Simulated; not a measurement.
# What PBE and CCSD(T) cost for Pb3O4

Pb3O4 has 7 atoms, and is taken here with a charge of +1 and with spin multiplicity 2. A run at the CCSD(T)/def2-SVP level (134 basis functions) took 4.6 min, on 4 threads of an Intel Xeon at 2.5 GHz, building on an earlier run. Every run below took under five minutes.

Neighbour distances: Pb–Pb 3.40 Å, Pb–O 2.06 to 2.47 Å, O–O 1.28 Å. Single points, computed with an electronic-structure code. Settings: unrestricted; no search from other starts; core potential; started from an earlier run.

| Method | Basis | Energy (hartree) | Correlation energy (hartree) | Wall time | Hardware | Notes |
| --- | --- | --- | --- | --- | --- | --- |
| PBE-D4 | def2-TZVP (274 functions) | −879.29777 | – | 12 s | 4 threads, Intel Xeon at 2.5 GHz |  |
| revPBE-D4 | def2-TZVP (274 functions) | −879.65896 | – | 14 s | 4 threads, Intel Xeon at 2.5 GHz |  |
| r²SCAN-D4 | def2-TZVP (274 functions) | −879.60898 | – | 25 s | 4 threads, Intel Xeon at 2.5 GHz |  |
| PBE0-D4 | def2-TZVP (274 functions) | −879.15208 | – | 30 s | 4 threads, Arm Neoverse V1 |  |
| PBE-QIDH | def2-TZVP (274 functions) | −878.41483 | – | 53 s | 4 threads, Intel Xeon at 2.5 GHz | 16 frozen orbitals |
| MP2 | def2-TZVP (274 functions) | −876.99108 | −2.11214 | 46 s | 4 threads, Intel Xeon at 2.5 GHz | 16 frozen orbitals |
| RPA@PBE | def2-TZVP (274 functions) | −877.59244 | −2.86357 | 46 s | 4 threads, Intel Xeon at 2.5 GHz | 16 frozen orbitals |
| CCSD(T) | def2-SVP (134 functions) | −875.53268 | −1.05255 | 4.6 min | 4 threads, Intel Xeon at 2.5 GHz | 16 frozen orbitals |

No ratio to PBE-D4/def2-TZVP is drawn for the higher levels, because of different hardware or settings or a start from an earlier run.

The CCSD(T)/def2-SVP run was launched with `dft run in.yaml --threads 4 --pin off --events-out ev --progress --plain --max-ram 4787MiB`.

Times are wall-clock times, each measured once on a host shared with other jobs, which makes it rough. The program was a development build of December 2026, and later builds may differ in speed. The results hold for the settings shown, and need not be converged.
